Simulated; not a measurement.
# CO2Pd at 7 levels of theory: results, times and hardware

CO2Pd has 4 atoms, and is taken here as neutral and with spin multiplicity 1. A run at the PBE0-D4/def2-SVPD level (100 basis functions) finished in 2.0 s, on 4 threads of an Intel Xeon at 2.5 GHz (Skylake/Cascade Lake).

Neighbour distances: Pd–O 2.30 Å, Pd–C 2.02 Å, C–O 1.18 to 1.21 Å. Single points, run with an electronic-structure code. Settings: core potential. Each run used 4 threads of an Intel Xeon at 2.5 GHz (Skylake/Cascade Lake).

| Method | Basis | Energy (hartree) | Wall time | Notes |
| --- | --- | --- | --- | --- |
| LDA | def2-TZVPPD | −314.93882 | 1.8 s |  |
| PBE-D4 | def2-TZVPPD | −316.39030 | 2.8 s |  |
| r²SCAN-D4 | def2-TZVPPD | −316.50710 | 4.5 s |  |
| B3LYP-D4 | def2-TZVPPD | −316.60133 | 4.0 s |  |
| PBE0-D4 | def2-SVPD (100 functions) | −316.09754 | 2.0 s |  |
| ωB97M-V | def2-TZVPPD | −316.42939 | 9.6 s |  |
| B2PLYP | def2-TZVPPD | −316.34442 | 7.6 s | 3 frozen orbitals |

With matching settings and hardware, r²SCAN-D4/def2-TZVPPD took about 1.6 times as long as PBE-D4/def2-TZVPPD, ωB97M-V/def2-TZVPPD about 3.4 times and B2PLYP/def2-TZVPPD about 2.7 times. No ratio to PBE-D4/def2-TZVPPD is drawn for PBE0-D4/def2-SVPD, since the runs differ in settings.

The PBE0-D4/def2-SVPD run was launched with `dft run input.yaml --threads 4 --pin off --max-ram 10240MiB --backend cpu --events-out ev --progress --plain --runs-dir out`.

Each time is the wall time of a single run on a host shared with other jobs, which makes it rough. The times of the program are those of a development build of December 2026. Unless noted, its times include a search for a lower state from other starts. Results belong to these settings; their convergence is not shown here.
